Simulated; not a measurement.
# How long does r²SCAN take for Ag?

The system is a periodic cell of composition Ag. A run at the r²SCAN level (32 atoms, 6×6×6 k mesh) needed 2.2 min, on 8 threads of an Arm Neoverse N1. Every run below took under five minutes.

Cell: 32 atoms, space group Fm-3m, edges of 8.107 Å, angles of 90°, 16.65 Å³ per atom. Single point with forces and stress, run with an electronic-structure code. Settings: plane waves to 420 eV with PAW; a 6×6×6 k mesh; no spin polarisation. PBEsol took 38 s on 4 threads of an Intel Xeon Platinum 8375C (Ice Lake). Result: no gap, pressure 0.0 GPa.

Another cell: 32 atoms, space group Fm-3m, edges of 8.209 Å, angles of 90°, 17.29 Å³ per atom. Single point with forces and stress, computed with an electronic-structure code. Settings: plane waves to 500 eV with PAW (an earlier set); a 6×6×6 k mesh; no spin polarisation. r²SCAN took 2.2 min on 8 threads of an Arm Neoverse N1. Result: no gap, pressure 0.0 GPa.

The r²SCAN run was launched with `dft run input.yaml --threads 8 --pin off --max-ram 16384MiB --backend cpu --events-out ev --progress --plain --runs-dir out`.

Times are wall-clock times, each measured once on a host shared with other jobs, which makes it rough. The program was a development build of December 2026, and later builds may differ in speed. Results belong to these settings; their convergence is not shown here.
